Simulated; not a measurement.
# Timings for CHGa2: PBE, CCSDT(Q) and more

CHGa2 has 4 atoms, and is taken here as neutral and with spin multiplicity 4, which need not be its ground state. A run at the CCSDT(Q)/cc-pVDZ level (73 basis functions) took 84 s, on 1 thread of an Arm Neoverse V1.

Neighbour distances: Ga–Ga 2.66 Å, Ga–C 1.97 Å, Ga–H 1.83 Å. Single points, computed with an electronic-structure code. Settings: unrestricted.

| Method | Basis | Energy (hartree) | Correlation energy (hartree) | Wall time | Hardware | Notes |
| --- | --- | --- | --- | --- | --- | --- |
| PBE | cc-pVDZ (73 functions) | −3887.51153 | – | 11 s | 1 thread, Arm Neoverse V1 |  |
| r²SCAN | cc-pVDZ (73 functions) | −3888.09406 | – | 12 s | 1 thread, Arm Neoverse V1 |  |
| HF | cc-pVDZ (73 functions) | −3884.72393 | – | 8.5 s | 1 thread, Arm Neoverse V1 |  |
| B3LYP | cc-pVDZ (73 functions) | −3888.24702 | – | 5.5 s | 1 thread, Arm Neoverse V1 |  |
| HSE06 | cc-pVDZ (73 functions) | −3887.58384 | – | 6.0 s | 1 thread, Arm Neoverse V1 |  |
| PBE0 | cc-pVDZ (73 functions) | −3887.58663 | – | 6.0 s | 1 thread, Arm Neoverse V1 |  |
| B2PLYP | cc-pVDZ (73 functions) | −3887.26327 | – | 15 s | 1 thread, Arm Neoverse V1 | 29 frozen orbitals |
| MP2 | cc-pVDZ (73 functions) | −3884.88854 | −0.16461 | 8.0 s | 1 thread, Arm Neoverse V1 | 29 frozen orbitals |
| RPA@PBE | cc-pVDZ (73 functions) | −3885.03605 | −0.37824 | 17 s | 1 thread, Arm Neoverse V1 | 29 frozen orbitals |
| CCSD(T) | cc-pVDZ (73 functions) | −3884.94375 | −0.21982 | 28 s | 1 thread, Arm Neoverse V1 | 29 frozen orbitals |
| CCSD(T) | cc-pVTZ (130 functions) | −3885.12726 | −0.25461 | 18 s | 1 × NVIDIA H100 + 2 threads, AMD EPYC 7R13 (Zen 3) | 29 frozen orbitals; also forces |
| CCSDT(Q) | cc-pVDZ (73 functions) | −3884.94686 | −0.22292 | 84 s | 1 thread, Arm Neoverse V1 | 29 frozen orbitals |

No ratio to PBE/cc-pVDZ is drawn for the higher levels, because of different hardware or settings or searches for a lower state. CCSDT(Q)/cc-pVDZ lies 3.11 millihartree below CCSD(T)/cc-pVDZ. The T1 diagnostic reaches 0.048, so coupled cluster is less dependable here than usual.

The CCSDT(Q)/cc-pVDZ run was launched with `dft run in.yaml --threads 1 --pin off --events-out ev --progress --plain --max-ram 2393MiB`.

Times are wall-clock times, each measured once on a host shared with other jobs, which makes it rough. Other jobs may have used the GPU too. The program was a development build of December 2026, and later builds may differ in speed. Unless noted, its times include a search for a lower state from other starts. The results hold for the settings shown, and need not be converged.
